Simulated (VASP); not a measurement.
# What PBE and r²SCAN cost for Ta2AlN3

The system is a crystal of composition Ta2AlN3. A run at the r²SCAN level (6 atoms, 12×12×6 k mesh) took 12 min in VASP, with 1 MPI rank on an Intel Xeon.

Cell: 6 atoms, space group P-3m1, edges of 2.941, 2.941 and 8.052 Å, angles of 90°, 90° and 120°, 10.05 Å³ per atom. Single points with forces and stress, computed with VASP 6.6.1. Settings: a 12×12×6 k mesh; no spin polarisation. Each one ran with 1 MPI rank on an Intel Xeon.

| Method | Basis | Gap (eV) | Pressure (GPa) | Largest force (eV/Å) | Wall time |
| --- | --- | --- | --- | --- | --- |
| PBE | PAW (Al, N, Ta_pv), 600 eV | none | 0.4 | 0.042 | 90 s |
| r²SCAN | PAW (Al, N, Ta_pv), 660 eV | none | −4.1 | 0.201 | 12 min |

No cost ratio is given, since the runs differ in settings. The time of r²SCAN includes a first step with PBE, which took 2.6 min.

Each step of the r²SCAN run was launched with `mpirun -np 1 vasp_std > vasp.out`.

Times are wall-clock times, each measured once on a host shared with other jobs, which makes it rough. The results hold for the settings shown, and need not be converged.
